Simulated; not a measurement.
# CH9NOSi3 at 3 levels of theory: results, times and hardware

CH9NOSi3 (SMILES O=C[SiH2]N[SiH2][SiH3]) has 15 atoms, and is taken here as neutral and with spin multiplicity 1. A run at the CCSD(T)/def2-SVP level (141 basis functions) finished in 71 s, on 2 threads of an AMD EPYC (Zen 3). Every run below took under five minutes.

Neighbour distances include: Si–Si 2.35 Å, Si–N 1.73 to 1.77 Å, Si–C 1.93 Å, C–O 1.21 Å. Single points, run with an electronic-structure code. Each run used 2 threads of an AMD EPYC (Zen 3).

| Method | Basis | Energy (hartree) | Correlation energy (hartree) | Wall time | Notes |
| --- | --- | --- | --- | --- | --- |
| MP2 | def2-TZVPP (345 functions) | −1040.31647 | −0.97091 | 43 s | 18 frozen orbitals |
| CCSD(T) | def2-SVP (141 functions) | −1039.70853 | −0.87828 | 71 s | 18 frozen orbitals |

No ratio is drawn from the two times, since the runs differ in settings.

Another geometry was used too. Neighbour distances include: Si–Si 2.30 Å, Si–N 1.71 to 1.77 Å, Si–C 1.91 Å, C–O 1.21 Å. Single point, computed with an electronic-structure code. Settings: def2-SVP (141 functions); no search from other starts. r²SCAN-D4 took 6.0 s on 2 threads of an AMD EPYC (Zen 3). Result: energy −1041.40147 hartree, HOMO–LUMO gap 3.33 eV.

The CCSD(T)/def2-SVP run was launched with `dft run input.yaml --threads 2 --pin off --max-ram 5220MiB --events-out events.jsonl --progress --plain --runs-dir runs`.

Times are wall-clock times, each measured once on a shared host, where other jobs can slow it. The times of the program are those of a development build of December 2026. Unless noted, its times include a search for a lower state from other starts. Results belong to these settings; their convergence is not shown here.
